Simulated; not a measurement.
# Timings for C5H5Cl2N: r²SCAN and PBE0

C5H5Cl2N (SMILES CC(Cl)=C(C#N)CCl) has 13 atoms, and is taken here as neutral and with spin multiplicity 3, which need not be its ground state. A run at the PBE0/def2-SVPD level (214 basis functions) took 10 s, on 4 threads of an Arm Neoverse V1. Every run below took under a minute.

Neighbour distances: C–Cl 1.74 to 1.82 Å, C–N 1.18 Å, C–C 1.37 to 1.51 Å, C–H 1.10 to 1.11 Å. Single point, computed with an electronic-structure code. Settings: def2-SVPD (214 functions); unrestricted. PBE0 took 10 s on 4 threads of an Arm Neoverse V1. Result: energy −1167.50252 hartree.

Another geometry was used too. Neighbour distances: C–Cl 1.73 to 1.80 Å, C–N 1.15 Å, C–C 1.35 to 1.50 Å, C–H 1.09 Å. Single point, computed with an electronic-structure code. Settings: def2-SVP (145 functions); unrestricted; no search from other starts. r²SCAN-D4 took 5.7 s on 4 threads of an Arm Neoverse V1. Result: energy −1167.86835 hartree.

The PBE0/def2-SVPD run was launched with `dft run input.yaml --threads 4 --pin off --max-ram 7830MiB --events-out events.jsonl --progress --plain --runs-dir runs`.

Each time is the wall time of a single run on a shared host, where other jobs can slow it. The program was a development build of December 2026, and later builds may differ in speed. Unless noted, its times include a search for a lower state from other starts. Results belong to these settings; their convergence is not shown here.
